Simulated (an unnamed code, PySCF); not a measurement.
# The cost of calculations on CH3I3OTi

CH3I3OTi has 9 atoms, and is taken here as neutral and with spin multiplicity 1.

Neighbour distances: Ti–I 2.55 Å, Ti–O 1.70 Å, C–O 1.39 Å, C–H 1.10 Å. Single points, computed with the unnamed code. Settings: def2-TZVPP; core potential.

| Method | Energy (hartree) | Dipole (D) | Wall time | Hardware | Notes |
| --- | --- | --- | --- | --- | --- |
| LDA | −1853.85931 | 3.49 | 1.7 s | 8 threads, Intel Xeon 6975P-C (Granite Rapids) | also forces |
| PBE-D4 | −1857.65688 | 3.40 | 2.3 s | 8 threads, Intel Xeon 6975P-C (Granite Rapids) | also forces |
| B97M-V | −1857.73908 | 3.27 | 6.5 s | 8 threads, Intel Xeon 6975P-C (Granite Rapids) | also forces |
| r²SCAN-D4 | −1858.29513 | 3.48 | 3.6 s | 8 threads, Intel Xeon 6975P-C (Granite Rapids) | also forces |
| B3LYP-D4 | −1858.34108 | 3.39 | 4.6 s | 8 threads, Intel Xeon 6975P-C (Granite Rapids) | also forces |
| PBE0-D4 | −1857.73378 | 3.43 | 4.5 s | 8 threads, Intel Xeon 6975P-C (Granite Rapids) | also forces |
| ωB97M-V | −1857.84566 | 3.56 | 9.7 s | 8 threads, Intel Xeon 6975P-C (Granite Rapids) | also forces |
| PBE-QIDH | −1857.14471 | – | 6.8 s | 8 threads, Intel Xeon 6975P-C (Granite Rapids) |  |
| MP2 | −1855.49289 | – | 5.1 s | 8 threads, Intel Xeon 6975P-C (Granite Rapids) |  |
| CCSD(T) | −1855.46963 | – | 18 s | 1 × NVIDIA H100 + 2 threads, AMD EPYC 7R13 (Zen 3) |  |

With matching settings and hardware, r²SCAN-D4 took about 1.6 times as long as PBE-D4, and ωB97M-V about 4.2 times. No ratio to PBE-D4 is drawn for PBE-QIDH, MP2 or CCSD(T), since the runs differ in hardware or settings.

Another geometry was used too. Neighbour distances: Ti–I 2.55 to 2.56 Å, Ti–O 1.71 Å, C–O 1.39 Å, C–H 1.09 Å. Single points, run with PySCF 2.14.0. Settings: density fitting; core potential. Each run used 2 threads of an Intel Xeon 6975P-C (Granite Rapids).

| Method | Basis | Energy (hartree) | Correlation energy (hartree) | HOMO–LUMO gap (eV) | Dipole (D) | Notes |
| --- | --- | --- | --- | --- | --- | --- |
| PBE-D4 | def2-TZVPP (318 functions) | −1857.65741 | – | 2.56 | 3.37 |  |
| r²SCAN-D4 | def2-TZVPP (318 functions) | −1858.29580 | – | 2.83 | 3.46 |  |
| B3LYP-D4 | def2-TZVPP (318 functions) | −1858.34179 | – | 3.88 | 3.36 |  |
| PBE-QIDH | def2-TZVPP (318 functions) | −1857.14509 | – | – | – | 19 frozen orbitals |
| MP2 | def2-TZVPP (318 functions) | −1855.49316 | −2.36755 | – | – | 19 frozen orbitals |
| CCSD(T) | def2-SVP (152 functions) | −1853.92802 | −1.09062 | – | – | 19 frozen orbitals |

The CCSD(T)/def2-SVP run was launched with `python input.py`.

Each time is the wall time of a single run on a shared host, where other jobs can slow it. Other jobs may have used the GPU too. The times of the unnamed code are those of a development build of December 2026. Unless noted, its times include a search for a lower state from other starts. Results belong to these settings; their convergence is not shown here.
